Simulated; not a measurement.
How long does PBE0 take for TaN2H3Cl2?

TaN2H3Cl2 has 8 atoms, and is taken here with a charge of −1 and with spin multiplicity 2. A run at the PBE0/def2-TZVPD level (236 basis functions) finished in 15 s, on 2 threads of an Arm Neoverse V2. Every run below took under five minutes.

Neighbour distances: Ta–Cl 2.33 Å, Ta–N 1.75 to 1.95 Å, N–H 1.01 to 1.02 Å. Single point, run with an electronic-structure code. Settings: def2-TZVPD (236 functions); unrestricted; no search from other starts; core potential. PBE0 took 15 s on 2 threads of an Arm Neoverse V2. Result: energy −1088.58896 hartree.

Another geometry was used too. Neighbour distances: Ta–Cl 2.29 to 2.35 Å, Ta–N 1.76 to 1.97 Å, N–H 0.95 to 1.05 Å. The geometry need not be a minimum. Single point with forces, computed with an electronic-structure code. Settings: x2c-TZVPPall (285 functions); unrestricted. ωB97 took 80 s on 4 threads of an Arm Neoverse V2. Result: energy −16643.96824 hartree.

The PBE0/def2-TZVPD run was launched with:
    dft run input.yaml --threads 2 --pin off --max-ram 5220MiB --events-out events.jsonl --progress --plain --runs-dir runs

Times are wall-clock times, each measured once on a shared host, where other jobs can slow it. The times of the program are those of a development build of December 2026. Unless noted, its times include a search for a lower state from other starts. The results hold for the settings shown, and need not be converged.
